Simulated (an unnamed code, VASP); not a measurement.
# What r²SCAN cost for CsPdBr3

The system is a crystal of composition CsPdBr3. A relaxation of cell and atoms at the r²SCAN+rVV10 level (10 atoms, 4×4×4 k mesh) finished in 70 s in the unnamed code, on 4 threads of an Arm Neoverse V2.

Starting cell: 10 atoms, space group Pm-3m, edges of 7.346 Å, angles of 60°, 28.05 Å³ per atom. Relaxation of cell and atoms, run with the unnamed code. Settings: plane waves to 500 eV with PAW; a 4×4×4 k mesh; no spin polarisation. r²SCAN+rVV10 took 70 s on 4 threads of an Arm Neoverse V2. Result: relaxed volume 28.67 Å³/atom, no gap.

Starting cell: 10 atoms, space group R3c, edges of 7.616 Å, angles of 58.7°, 30.33 Å³ per atom. Relaxation of cell and atoms, computed with VASP 6.6.1. Settings: plane waves to 500 eV with PAW (Br, Cs_sv, Pd); a 4×4×4 k mesh; no spin polarisation; PBEsol. Result: relaxed volume 28.08 Å³/atom, no gap.

The r²SCAN+rVV10 run was launched with `dft run input.yaml --threads 4 --pin off --max-ram 4608MiB --backend cpu --events-out ev --progress --plain --runs-dir out`.

Times are wall-clock times, each measured once on a host shared with other jobs, which makes it rough. The times of the unnamed code are those of a development build of December 2026. The results hold for the settings shown, and need not be converged.
